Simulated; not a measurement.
# WHCl2 at 10 levels of theory: results, times and hardware

WHCl2 has 4 atoms, and is taken here with a charge of +1 and with spin multiplicity 1. A run at the CCSDT(Q)/def2-SVP level (73 basis functions) needed 13 s, on one NVIDIA H100 GPU and 2 threads of an AMD EPYC 7R13 (Zen 3). Every run below took under five minutes.

Neighbour distances: W–Cl 2.23 Å, W–H 1.70 Å. Single points, computed with an electronic-structure code. Settings: def2-SVP (73 functions); core potential.

| Method | Energy (hartree) | Correlation energy (hartree) | Wall time | Hardware | Notes |
| --- | --- | --- | --- | --- | --- |
| PBE | −987.17754 | – | 21 s | 1 thread, AMD EPYC 7R13 (Zen 3) | unrestricted |
| r²SCAN | −987.49413 | – | 47 s | 1 thread, AMD EPYC 7R13 (Zen 3) | unrestricted |
| HF | −985.42382 | – | 9.5 s | 1 thread, AMD EPYC 7R13 (Zen 3) | unrestricted |
| HSE06 | −987.17600 | – | 14 s | 1 thread, AMD EPYC 7R13 (Zen 3) | unrestricted |
| PBE0 | −987.19172 | – | 18 s | 1 thread, AMD EPYC 7R13 (Zen 3) | unrestricted |
| ωB97M-V | −987.36294 | – | 87 s | 1 thread, AMD EPYC 7R13 (Zen 3) | unrestricted |
| B2PLYP | −987.01090 | – | 17 s | 1 thread, AMD EPYC 7R13 (Zen 3) | 14 frozen orbitals; unrestricted |
| RPA@PBE | −986.05901 | −0.69301 | 31 s | 1 thread, AMD EPYC 7R13 (Zen 3) | 14 frozen orbitals; unrestricted |
| CCSD(T) | −985.85406 | −0.46704 | 14 s | 1 thread, AMD EPYC 7R13 (Zen 3) | 14 frozen orbitals |
| CCSDT(Q) | −985.85924 | −0.47222 | 13 s | 1 × NVIDIA H100 + 2 threads, AMD EPYC 7R13 (Zen 3) | 14 frozen orbitals |

No ratio to PBE is drawn for the higher levels, because of different hardware or settings or searches for a lower state. ⟨S²⟩ of the unrestricted determinant reaches 1.00, against 0.00 for a pure spin state. CCSDT(Q) lies 5.18 millihartree below CCSD(T). The T1 diagnostic reaches 0.048, so coupled cluster is less dependable here than usual.

The CCSDT(Q) run was launched with `dft run in.yaml --threads 2 --pin off --events-out ev --progress --plain --max-ram 24576MiB --backend cuda --devices 0, --max-vram 18GiB`.

Each time is the wall time of a single run on a host shared with other jobs, which makes it rough. Other jobs may have used the GPU too. The times of the program are those of a development build of December 2026. Unless noted, its times include a search for a lower state from other starts. Results belong to these settings; their convergence is not shown here.
